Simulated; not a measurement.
# Timings for Si127Se: r²SCAN and HSE06

The system is a supercell of composition Si127Se with a charge of +2 per cell. A run at the HSE06 level (128 atoms, 1×1×1 shifted k mesh) finished in 86 s, on one NVIDIA GB300 GPU and 8 threads of an Arm Neoverse V2.

Cell: 128 atoms, edges of 15.366 Å, angles of 60°, 20.04 Å³ per atom. Single points with forces, populations and analysis of states, computed with an electronic-structure code. Settings: a 1×1×1 shifted k mesh; no spin polarisation; symmetry off. Each run used one NVIDIA GB300 GPU and 8 threads of an Arm Neoverse V2.

| Method | Basis | Gap (eV) | Largest force (eV/Å) | Wall time |
| --- | --- | --- | --- | --- |
| r²SCAN | PAW, 500 eV | 0.50 | 0.031 | 14 s |
| HSE06 | PAW, 420 eV | 0.94 | 0.065 | 86 s |

No cost ratio is given, since the runs differ in settings.

The HSE06 run was launched with `dft run in.yaml --threads 8 --pin off --max-ram 118750MiB --runs-dir r --events-out ev --progress --plain --backend cuda --devices 0,`.

Times are wall-clock times, each measured once on a shared host, where other jobs can slow it. Other jobs may have used the GPU too. The times of the program are those of a development build of December 2026. Gaps lie between the cell's highest filled and lowest empty level on the k mesh. Results belong to these settings; their convergence is not shown here.
